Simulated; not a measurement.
# C4H12AsN at 9 levels of theory: results, times and hardware

C4H12AsN has 18 atoms, and is taken here as neutral and with spin multiplicity 1. A run at the CCSD(T)/def2-SVP level (162 basis functions) needed 20 s, on one NVIDIA H100 GPU and 2 threads of an AMD EPYC 7R13 (Zen 3), building on an earlier run.

Neighbour distances: As–N 1.91 Å, C–As 1.97 Å, C–N 1.45 Å, C–H 1.10 to 1.11 Å. Single points, computed with an electronic-structure code. Settings: no search from other starts; started from an earlier run. Each run used one NVIDIA H100 GPU and 2 threads of an AMD EPYC 7R13 (Zen 3).

| Method | Basis | Energy (hartree) | Correlation energy (hartree) | HOMO–LUMO gap (eV) | Dipole (D) | Wall time | Notes |
| --- | --- | --- | --- | --- | --- | --- | --- |
| LDA | def2-TZVP (275 functions) | −2445.08172 | – | 4.15 | – | 13 s |  |
| PBE-D4 | def2-TZVP (275 functions) | −2449.72516 | – | 4.28 | – | 4.3 s |  |
| r²SCAN-D4 | def2-TZVP (275 functions) | −2450.20547 | – | 4.73 | 0.50 | 9.0 s | also forces |
| HF | def2-TZVP (275 functions) | −2447.16333 | – | 12.17 | – | 11 s |  |
| B3LYP-D4 | def2-TZVP (275 functions) | −2450.42107 | – | 5.93 | – | 10 s |  |
| PBE0-D4 | def2-TZVP (275 functions) | −2449.82098 | – | 6.34 | – | 7.0 s |  |
| MP2 | def2-TZVP (275 functions) | −2448.33615 | −1.17279 | – | – | 17 s | 14 frozen orbitals |
| RPA@PBE | def2-TZVP (275 functions) | −2449.00131 | −1.91197 | – | – | 16 s | 14 frozen orbitals |
| CCSD(T) | def2-SVP (162 functions) | −2447.74490 | −1.09652 | – | – | 20 s | 14 frozen orbitals |

No ratio to PBE-D4/def2-TZVP is drawn for the higher levels, because of different settings or a start from an earlier run. A busy host probably lengthened several of these runs.

The CCSD(T)/def2-SVP run was launched with `dft run in.yaml --threads 2 --pin off --events-out ev --progress --plain --max-ram 32768MiB --backend cuda --devices 0, --max-vram 18GiB`.

Each time is the wall time of a single run on a shared host, where other jobs can slow it. Other jobs may have used the GPU too. The times of the program are those of a development build of December 2026. The results hold for the settings shown, and need not be converged.
